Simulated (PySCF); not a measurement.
# C3HN3 at 2 levels of theory: results, times and hardware

C3HN3 (SMILES [c]1ncnc#[n+]1) has 7 atoms, and is taken here with a charge of +1 and with spin multiplicity 2. A run at the PBE0-D3(BJ)/def2-TZVP level (192 basis functions) needed 16 s in PySCF, on 1 thread of an Arm Neoverse V1.

Neighbour distances: C–N 1.25 to 1.35 Å, C–H 1.10 Å. Single points, run with PySCF 2.14.0 (with in-house routines). Settings: def2-TZVP (192 functions); unrestricted; density fitting. Each one ran with 1 thread of an Arm Neoverse V1.
- PBE-D3(BJ): 21 s; energy −278.49259 hartree
- PBE0-D3(BJ): 16 s; energy −278.47327 hartree

With matching settings and hardware, PBE0-D3(BJ) took about 0.76 times as long as PBE-D3(BJ). A ratio under one can come from fewer iterations or a quieter host.

Times are wall-clock times, each measured once on a host shared with other jobs, which makes it rough. Results belong to these settings; their convergence is not shown here.
